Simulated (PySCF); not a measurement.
# What revPBE and PBE0 cost for C6H12O2

C6H12O2 (SMILES CC(C)C1OCCO1) has 20 atoms, and is taken here as neutral and with spin multiplicity 1. A run at the PBE0/def2-SVPD level (262 basis functions) finished in 35 s in PySCF, on 1 thread of an Intel Xeon at 2.5 GHz. Every run below took under a minute.

Neighbour distances: C–O 1.40 to 1.41 Å, C–C 1.52 Å, C–H 1.10 to 1.11 Å. Single points, computed with PySCF 2.14.0 (with in-house routines). Settings: density fitting; continuum solvent, chloroform. Each run used 1 thread of an Intel Xeon at 2.5 GHz.
- revPBE (6-311G**, 216 functions): 24 s; energy −386.27199 hartree, HOMO–LUMO gap 6.38 eV, dipole 1.31 D
- PBE0 (def2-SVPD, 262 functions): 35 s; energy −385.60315 hartree, HOMO–LUMO gap 8.12 eV, dipole 1.32 D

No ratio is drawn from the two times, since the runs differ in settings.

Times are wall-clock times, each measured once on a shared host, where other jobs can slow it. The results hold for the settings shown, and need not be converged.
